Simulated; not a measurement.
# MgSiHO3 at 3 levels of theory: results, times and hardware

MgSiHO3 (SMILES O=[Si+][O][Mg][OH]) has 6 atoms, and is taken here with a charge of +1 and with spin multiplicity 1. A run at the CCSD(T)/def2-SVP level (83 basis functions) needed 11 s, on 1 thread of an AMD EPYC (Zen 3). Every run below took under a minute.

Neighbour distances: Si–O 1.51 to 1.54 Å, Mg–O 1.73 to 1.92 Å, O–H 0.95 Å. Single points, run with an electronic-structure code. Each run used 1 thread of an AMD EPYC (Zen 3).

| Method | Basis | Energy (hartree) | Correlation energy (hartree) | Wall time | Notes |
| --- | --- | --- | --- | --- | --- |
| MP2 | def2-TZVPP (181 functions) | −714.67731 | −1.00669 | 14 s | 9 frozen orbitals |
| CCSD(T) | def2-SVP (83 functions) | −713.90276 | −0.70071 | 11 s | 9 frozen orbitals |

No ratio is drawn from the two times, since the runs differ in settings.

Another geometry was used too. Neighbour distances: Si–O 1.49 to 1.52 Å, Mg–O 1.72 to 1.97 Å, O–H 0.96 Å. Single point, computed with an electronic-structure code. Settings: def2-SVP (83 functions); no search from other starts. r²SCAN-D4 took 4.8 s on 1 thread of an AMD EPYC (Zen 3). Result: energy −715.15116 hartree.

The CCSD(T)/def2-SVP run was launched with `dft run input.yaml --threads 1 --pin off --max-ram 2610MiB --events-out events.jsonl --progress --plain --runs-dir runs`.

Times are wall-clock times, each measured once on a host shared with other jobs, which makes it rough. The times of the program are those of a development build of December 2026. Unless noted, its times include a search for a lower state from other starts. Results belong to these settings; their convergence is not shown here.
